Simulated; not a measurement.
# What LDA and CCSD(T) cost for GaSiH5O2

GaSiH5O2 (SMILES O[SiH2][GaH][OH]) has 9 atoms, and is taken here as neutral and with spin multiplicity 1. A run at the CCSD(T)/def2-QZVPP level (423 basis functions) needed 14 s, on one NVIDIA H100 GPU and 2 threads of an AMD EPYC 7R13 (Zen 3).

Neighbour distances include: Ga–Si 2.40 Å, Ga–O 1.81 Å, Si–O 1.65 Å, Ga–H 1.57 Å. Single points, run with an electronic-structure code.

| Method | Basis | Energy (hartree) | Correlation energy (hartree) | HOMO–LUMO gap (eV) | Dipole (D) | Wall time | Hardware | Notes |
| --- | --- | --- | --- | --- | --- | --- | --- | --- |
| LDA | def2-TZVPP (222 functions) | −2362.65828 | – | 3.95 | – | 1.6 s | 2 threads, AMD EPYC 7R13 (Zen 3) |  |
| revPBE-D4 | def2-TZVPP (222 functions) | −2367.71455 | – | 4.14 | – | 2.7 s | 2 threads, AMD EPYC 7R13 (Zen 3) |  |
| B97M-V | def2-TZVPP (222 functions) | −2367.46123 | – | 4.44 | – | 9.5 s | 2 threads, AMD EPYC 7R13 (Zen 3) |  |
| r²SCAN-D4 | def2-TZVPP (222 functions) | −2367.84152 | – | 4.53 | 2.39 | 6.0 s | 2 threads, AMD EPYC 7R13 (Zen 3) | also forces |
| HSE06-D4 | def2-TZVPP (222 functions) | −2367.40178 | – | 5.21 | – | 4.2 s | 2 threads, AMD EPYC 7R13 (Zen 3) |  |
| PBE0-D4 | def2-TZVPP (222 functions) | −2367.41630 | – | 5.97 | – | 4.2 s | 2 threads, AMD EPYC 7R13 (Zen 3) |  |
| r²SCANh-D4 | def2-TZVPP (222 functions) | −2367.81899 | – | 5.22 | – | 6.5 s | 2 threads, AMD EPYC 7R13 (Zen 3) |  |
| PBE-QIDH | def2-TZVPP (222 functions) | −2366.97066 | – | – | – | 7.0 s | 2 threads, AMD EPYC 7R13 (Zen 3) | 16 frozen orbitals |
| MP2 | cc-pVDZ (98 functions) | −2365.38941 | −0.54244 | – | – | 2.6 s | 2 threads, AMD EPYC 7R13 (Zen 3) | 21 frozen orbitals; also forces |
| RPA@PBE | def2-TZVPP (222 functions) | −2366.23323 | −1.33879 | – | – | 7.5 s | 2 threads, AMD EPYC 7R13 (Zen 3) | 16 frozen orbitals |
| CCSD(T) | def2-TZVPP (222 functions) | −2365.86126 | −0.89262 | – | – | 2.5 s | 1 × NVIDIA H100 + 2 threads, AMD EPYC 7R13 (Zen 3) | 16 frozen orbitals |
| CCSD(T) | def2-QZVPP (423 functions) | −2366.19646 | −1.17077 | – | – | 14 s | 1 × NVIDIA H100 + 2 threads, AMD EPYC 7R13 (Zen 3) | 16 frozen orbitals |

With matching settings and hardware, HSE06-D4/def2-TZVPP took about 0.44 times as long as B97M-V/def2-TZVPP, PBE-QIDH/def2-TZVPP about 0.74 times and RPA@PBE/def2-TZVPP about 0.79 times. A ratio under one can come from fewer iterations or a quieter host. No ratio to B97M-V/def2-TZVPP is drawn for some of the others, because of different hardware or settings or possibly different loads on the hosts.

The CCSD(T)/def2-QZVPP run was launched with `dft run in.yaml --threads 2 --pin off --events-out ev --progress --plain --max-ram 22528MiB --backend cuda --devices 0, --max-vram 18GiB`.

Times are wall-clock times, each measured once on a host shared with other jobs, which makes it rough. Other jobs may have used the GPU too. The times of the program are those of a development build of December 2026. Unless noted, its times include a search for a lower state from other starts. The results hold for the settings shown, and need not be converged.
